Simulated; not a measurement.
# How long does PBE0 take for CdH2SO?

CdH2SO has 5 atoms, and is taken here with a charge of −1 and with spin multiplicity 2. A run at the PBE0/def2-TZVPD level (144 basis functions) took 3.9 s, on 2 threads of an Arm Neoverse V1.

Neighbour distances: Cd–S 2.33 Å, Cd–O 1.97 Å, S–H 1.35 Å, O–H 0.96 Å. Single point, run with an electronic-structure code. Settings: def2-TZVPD (144 functions); unrestricted; no search from other starts; core potential. PBE0 took 3.9 s on 2 threads of an Arm Neoverse V1. Result: energy −642.24144 hartree.

Another geometry was used too. Neighbour distances: Cd–S 2.65 Å, Cd–O 1.98 Å, S–H 1.32 Å, O–H 1.17 Å. The geometry need not be a minimum. Single point with forces, computed with an electronic-structure code. Settings: def2-TZVP (120 functions); unrestricted; core potential. B3LYP5 took 0.95 s on 4 threads of an Intel Xeon 6975P-C (Granite Rapids). Result: energy −642.35155 hartree.

The PBE0/def2-TZVPD run was launched with `dft run input.yaml --threads 2 --pin off --max-ram 5220MiB --events-out events.jsonl --progress --plain --runs-dir runs`.

Each time is the wall time of a single run on a host shared with other jobs, which makes it rough. The program was a development build of December 2026, and later builds may differ in speed. Unless noted, its times include a search for a lower state from other starts. The results hold for the settings shown, and need not be converged.
